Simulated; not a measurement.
# CHPSnTe: results and run times by method

CHPSnTe has 5 atoms, and is taken here as neutral and with spin multiplicity 1. A run at the r²SCAN-D4/def2-SVP level (89 basis functions) took 3.0 s, on 1 thread of an Arm Neoverse V2. Every run below took under ten seconds.

Neighbour distances include: Sn–Te 2.81 Å, P–Te 2.47 Å, Sn–P 2.95 Å, C–Te 2.32 Å. Single points, computed with an electronic-structure code. Each run used 1 thread of an Arm Neoverse V2.

| Method | Basis | Energy (hartree) | Wall time | Notes |
| --- | --- | --- | --- | --- |
| r²SCAN-D4 | def2-SVP (89 functions) | −862.30346 | 3.0 s | no search from other starts; core potential |
| HF | STO-3G (69 functions) | −12885.20105 | 1.6 s |  |

No ratio is drawn from the two times, since the runs differ in settings.

The r²SCAN-D4/def2-SVP run was launched with `dft run input.yaml --threads 1 --pin off --max-ram 2610MiB --events-out events.jsonl --progress --plain --runs-dir runs`.

Each time is the wall time of a single run on a host shared with other jobs, which makes it rough. The program was a development build of December 2026, and later builds may differ in speed. Unless noted, its times include a search for a lower state from other starts. The results hold for the settings shown, and need not be converged.
